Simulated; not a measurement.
The cost of calculations on Mg8S8

Mg8S8 has 16 atoms, and is taken here with a charge of +1 and with spin multiplicity 2. A run at the PBE0-D4/def2-SVP level (288 basis functions) took 3.8 min, on 4 threads of an Intel Xeon at 2.5 GHz.

Neighbour distances: Mg–S 2.38 to 2.46 Å, Mg–Mg 3.00 to 3.04 Å. Single points, computed with an electronic-structure code. Settings: def2-SVP (288 functions); unrestricted; no search from other starts. Hardware for each run: 4 threads of an Intel Xeon at 2.5 GHz.

Method   Energy (hartree)  Wall time  Notes
PBE-D4   −4783.05426       1.7 min    started from an earlier run
PBE0-D4  −4783.46769       3.8 min

No cost ratio is given, since the runs differ in settings.

The starting geometry is the same as above. Geometry optimisation, run with an electronic-structure code. Settings: def2-SVP (288 functions); unrestricted; no search from other starts. r²SCAN-D4 took 12 min on 4 threads of an Intel Xeon at 2.5 GHz. Result: energy −4785.03071 hartree.

The PBE0-D4 run was launched with:
    dft run in.yaml --threads 4 --pin off --events-out ev --progress --plain --max-ram 6963MiB

Times are wall-clock times, each measured once on a host shared with other jobs, which makes it rough. The times of the program are those of a development build of December 2026. Results belong to these settings; their convergence is not shown here.
